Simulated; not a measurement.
# What PBE and CCSD(T) cost for C2H5OSi

C2H5OSi has 9 atoms, and is taken here with a charge of +1 and with spin multiplicity 1. A run at the CCSD(T)/def2-TZVPP level (205 basis functions) finished in 69 s, on 2 threads of an Arm Neoverse V1.

Neighbour distances include: Si–C 1.72 to 1.84 Å, C–O 1.23 Å, Si–H 1.47 Å, O–H 0.98 Å. Single points, run with an electronic-structure code. Settings: def2-TZVPP (205 functions). Each run used 2 threads of an Arm Neoverse V1.

| Method | Energy (hartree) | Correlation energy (hartree) | HOMO–LUMO gap (eV) | Wall time | Notes |
| --- | --- | --- | --- | --- | --- |
| PBE-D4 | −443.30707 | – | – | 2.1 s |  |
| r²SCAN-D4 | −443.52146 | – | – | 4.2 s |  |
| B3LYP-D4 | −443.66694 | – | – | 2.5 s |  |
| PBE0-D4 | −443.33599 | – | 3.83 | 2.9 s |  |
| ωB97M-V | −443.54972 | – | – | 11 s |  |
| CCSD(T) | −442.88052 | −0.71858 | – | 69 s | 8 frozen orbitals |

On like hardware and at like settings, r²SCAN-D4 took about 2.0 times as long as PBE-D4, ωB97M-V about 5.0 times and CCSD(T) about 33 times.

The CCSD(T) run was launched with `dft run in.yaml --threads 2 --pin off --events-out ev --progress --plain --max-ram 4352MiB`.

Times are wall-clock times, each measured once on a shared host, where other jobs can slow it. The times of the program are those of a development build of December 2026. Unless noted, its times include a search for a lower state from other starts. The results hold for the settings shown, and need not be converged.
